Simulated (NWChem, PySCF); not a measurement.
# The cost of calculations on BPH4Br

BPH4Br (SMILES P[BH2-]Br) has 7 atoms, and is taken here with a charge of −1 and with spin multiplicity 1.

Neighbour distances: B–Br 2.01 Å, B–P 1.98 Å, P–H 1.39 Å, B–H 1.20 Å. Single points with forces, run with NWChem 7.3.0. Each run used 1 thread of an AMD EPYC 9R45 (Zen 5).
- PBE (3-21G, 52 functions): 6.6 s; energy −2927.93945 hartree
- HF (3-21G, 52 functions): 2.6 s; energy −2925.95187 hartree, HOMO–LUMO gap 14.24 eV
- B3LYP (6-31G*, 77 functions; Cartesian functions): 17 s; energy −2942.57660 hartree, HOMO–LUMO gap 7.27 eV

No ratio to PBE/3-21G is drawn for B3LYP/6-31G*, since the runs differ in settings.

The geometry is the same as above. Single point, computed with PySCF 2.14.0. Settings: def2-SVP (84 functions), G₀W₀@BLYP. Result: HOMO–LUMO gap 11.70 eV.

The GW gap is that between quasiparticle levels.

The G₀W₀@BLYP/def2-SVP run was launched with `OMP_NUM_THREADS=1 python run.py`.

Each time is the wall time of a single run on a host shared with other jobs, which makes it rough. The results hold for the settings shown, and need not be converged.
